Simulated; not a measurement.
# CHNOSi at 8 levels of theory: results, times and hardware

CHNOSi has 5 atoms, and is taken here as neutral and with spin multiplicity 1. A run at the CCSD(T)/def2-TZVP level (136 basis functions) finished in 24 s, on 1 thread of an Arm Neoverse V2. Every run below took under a minute.

Neighbour distances: Si–N 1.74 Å, C–O 1.17 Å, C–N 1.21 Å, Si–H 1.54 Å. Single points, run with an electronic-structure code. Settings: def2-TZVP (136 functions). Each one ran with 1 thread of an Arm Neoverse V2.

| Method | Energy (hartree) | Correlation energy (hartree) | Wall time | Notes |
| --- | --- | --- | --- | --- |
| PBE | −457.90925 | – | 2.0 s |  |
| r²SCAN | −458.12086 | – | 4.2 s |  |
| HF | −456.76410 | – | 1.2 s |  |
| B3LYP | −458.26005 | – | 2.8 s |  |
| PBE0-D4 | −457.92744 | – | 2.6 s |  |
| ωB97M-V | −458.17440 | – | 9.6 s |  |
| MP2 | −457.42186 | −0.65775 | 2.1 s | 8 frozen orbitals |
| CCSD(T) | −457.46732 | −0.70321 | 24 s | 8 frozen orbitals |

At the same numerical settings on the same kind of machine, r²SCAN took about 2.1 times as long as PBE, ωB97M-V about 4.8 times and MP2 about 1.1 times. No ratio to PBE is drawn for CCSD(T), since the runs differ in settings. MP2 gives 94 % of the correlation energy of CCSD(T).

The CCSD(T) run was launched with `dft run input.yaml --threads 1 --pin off --max-ram 3480MiB --events-out events.jsonl --progress --plain --runs-dir runs`.

Each time is the wall time of a single run on a host shared with other jobs, which makes it rough. The times of the program are those of a development build of December 2026. Unless noted, its times include a search for a lower state from other starts. The results hold for the settings shown, and need not be converged.
